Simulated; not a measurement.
# What PBE and CCSD(T) cost for C2H7InO

C2H7InO has 11 atoms, and is taken here as neutral and with spin multiplicity 1. A run at the CCSD(T)/def2-TZVP level (185 basis functions) needed 64 s, on 4 threads of an Arm Neoverse V2, building on an earlier run. Every run below took under five minutes.

Neighbour distances include: In–O 2.01 Å, C–O 1.40 Å, C–C 1.52 Å, In–H 1.71 to 1.72 Å. Single points, run with an electronic-structure code. Settings: def2-TZVP (185 functions); no search from other starts; core potential; started from an earlier run. Each run used 4 threads of an Arm Neoverse V2.

| Method | Energy (hartree) | Correlation energy (hartree) | HOMO–LUMO gap (eV) | Dipole (D) | Wall time | Notes |
| --- | --- | --- | --- | --- | --- | --- |
| BLYP-D4 | −345.73277 | – | 3.58 | – | 3.3 s |  |
| PBE-D4 | −345.63469 | – | 3.63 | – | 1.6 s |  |
| B97M-V | −345.80773 | – | 3.95 | – | 9.0 s |  |
| r²SCAN-D4 | −345.80712 | – | 4.13 | – | 3.1 s |  |
| HF | −343.92094 | – | 11.53 | – | 1.7 s |  |
| LC-ωPBE | −345.76474 | – | 10.25 | – | 2.4 s |  |
| PBE0-D4 | −345.64586 | – | 5.66 | 1.57 | 3.2 s | also forces |
| ωB97M-V | −345.69188 | – | 9.45 | – | 7.0 s |  |
| PBE-QIDH | −345.40652 | – | – | – | 6.0 s | 7 frozen orbitals |
| RPA@PBE | −345.22918 | −1.37009 | – | – | 4.1 s | 7 frozen orbitals |
| CCSD(T) | −344.85061 | −0.92966 | – | – | 64 s | 7 frozen orbitals |

No ratio to PBE-D4 is drawn for the higher levels, because of different settings or a start from an earlier run.

The CCSD(T) run was launched with `dft run in.yaml --threads 4 --pin off --events-out ev --progress --plain --max-ram 3916MiB`.

Times are wall-clock times, each measured once on a shared host, where other jobs can slow it. The program was a development build of December 2026, and later builds may differ in speed. Results belong to these settings; their convergence is not shown here.
